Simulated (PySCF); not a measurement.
# Timings for C5H9O3: ωB97X and PBE0

C5H9O3 (SMILES [O-]C(O)C1CCOC1) has 17 atoms, and is taken here with a charge of −1 and with spin multiplicity 1. An NMR calculation at the PBE0/pcSseg-1 level (181 basis functions) took 18 s in PySCF, on 1 thread of an Arm Neoverse V2. Every run below took under a minute.

Neighbour distances: C–O 1.30 to 1.48 Å, C–C 1.52 to 1.55 Å, O–H 0.97 Å, C–H 1.10 to 1.14 Å. NMR calculation, computed with PySCF 2.14.0 (with in-house routines). Settings: pcSseg-1 (181 functions); density fitting. PBE0 took 18 s on 1 thread of an Arm Neoverse V2. Result: mean C shielding 114.0 ppm, mean H shielding 28.74 ppm, HOMO–LUMO gap 5.32 eV.

The geometry is the same as above. Single point, run with PySCF 2.14.0 (with in-house routines). Settings: ma-def2-SVP (189 functions); density fitting. ωB97X-D3(BJ) took 11 s on 1 thread of an Arm Neoverse V2. Result: energy −421.48673 hartree, HOMO–LUMO gap 7.86 eV.

Times are wall-clock times, each measured once on a host shared with other jobs, which makes it rough. Results belong to these settings; their convergence is not shown here.
